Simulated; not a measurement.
# The cost of calculations on C4H7

C4H7 (SMILES C[C-]1CC1) has 11 atoms, and is taken here with a charge of −1 and with spin multiplicity 1. A run at the r²SCAN-D4/def2-SVPD level (136 basis functions) finished in 1.8 s, on 2 threads of an Arm Neoverse V2. Every run below took under ten seconds.

Neighbour distances: C–C 1.51 to 1.53 Å, C–H 1.09 to 1.11 Å. Single points, computed with an electronic-structure code. Each run used 2 threads of an Arm Neoverse V2.

| Method | Basis | Energy (hartree) | Wall time | Notes |
| --- | --- | --- | --- | --- |
| r²SCAN-D4 | def2-SVPD (136 functions) | −156.33156 | 1.8 s | no search from other starts |
| HF | STO-3G (27 functions) | −153.41127 | 0.08 s |  |

No ratio is drawn from the two times, since the runs differ in settings.

The r²SCAN-D4/def2-SVPD run was launched with `dft run input.yaml --threads 2 --pin off --max-ram 4350MiB --events-out events.jsonl --progress --plain --runs-dir runs`.

Times are wall-clock times, each measured once on a host shared with other jobs, which makes it rough. The times of the program are those of a development build of December 2026. Unless noted, its times include a search for a lower state from other starts. Results belong to these settings; their convergence is not shown here.
